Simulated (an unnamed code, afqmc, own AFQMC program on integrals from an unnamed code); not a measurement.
SiBrCl2 at 13 levels of theory: results, times and hardware

SiBrCl2 (SMILES Cl[Si](Cl)Br) has 4 atoms, and is taken here as neutral and with spin multiplicity 2. A run at the AFQMC/CISD/def2-TZVP level (159 basis functions) finished in afqmc, on one NVIDIA H100 GPU and 4 threads of an AMD EPYC 7R13 (Zen 3), building on an earlier run.

Neighbour distances: Si–Br 2.21 Å, Si–Cl 2.04 Å. Single points, computed with the unnamed code. Settings: unrestricted. Hardware for each run: 4 threads of an Arm Neoverse V2.

Method      Basis                       Energy (hartree)  Correlation energy (hartree)  Dipole (D)  Wall time  Notes
LDA         def2-TZVPP (174 functions)  −3776.51736       –                             –           1.1 s
revPBE-D4   def2-TZVPP (174 functions)  −3783.75947       –                             –           2.1 s
B97M-V      def2-TZVPP (174 functions)  −3783.41791       –                             –           8.5 s
r²SCAN-D4   def2-TZVPP (174 functions)  −3784.10031       –                             0.49        6.5 s      also forces
HSE06-D4    def2-TZVPP (174 functions)  −3783.46465       –                             –           4.2 s
PBE0-D4     def2-TZVPP (174 functions)  −3783.48181       –                             –           3.4 s
r²SCAN0-D4  def2-TZVPP (174 functions)  −3784.08871       –                             –           7.0 s
PBE-QIDH    def2-TZVPP (174 functions)  −3782.91328       –                             –           5.0 s      24 frozen orbitals
MP2         def2-QZVPP (299 functions)  −3781.69546       −1.10779                      –           11 s       24 frozen orbitals
RPA@PBE     def2-TZVPP (174 functions)  −3781.62848       −1.18283                      –           3.5 s      24 frozen orbitals
CCSD(T)     def2-TZVPP (174 functions)  −3781.31600       −0.81207                      –           45 s       24 frozen orbitals

No ratio to LDA/def2-TZVPP is drawn for the higher levels, because of different settings or searches for a lower state.

Another geometry was used too. Neighbour distances: Si–Br 2.22 Å, Si–Cl 2.06 Å. Single point, computed with afqmc (an in-house AFQMC program). Settings: def2-TZVP (159 functions); unrestricted; 25 correlated electrons; integrals made beforehand; AFQMC/CISD (phaseless, with the CISD trial state; statistical error 0.44 millihartree) on one NVIDIA H100 GPU and 4 threads of an AMD EPYC 7R13 (Zen 3). Result: energy −3781.20434 hartree.

Neighbour distances at the start: Si–Br 2.21 Å, Si–Cl 1.96 to 2.01 Å. Geometry optimisation, run with the unnamed code. Settings: def2-SVP (86 functions); unrestricted. PBE0 took 4.7 s on one NVIDIA H100 GPU and 2 threads of an AMD EPYC 7R13 (Zen 3). Result: energy −3782.73891 hartree, dipole 0.68 D.

The AFQMC/CISD/def2-TZVP run was launched with:
    afqmc ham --method phaseless --trial cisd --walkers 500 --populations 10 --least-time 60 --time-step 0.005 --steps-per-block 50 --equilibration-blocks 28 --max-blocks 4000 --target-error 0.0003 --factor-cut 1e-05 --start spin_pure --seed 4222 --release-times 0.21,0.42,0.63,0.9 --release-step 0.03 --release-every 5 --taylor-order 6

Each time is the wall time of a single run on a host shared with other jobs, which makes it rough. Other jobs may have used the GPU too. The unnamed code was a development build of December 2026, and later builds may differ in speed. Unless noted, its times include a search for a lower state from other starts. The results hold for the settings shown, and need not be converged.
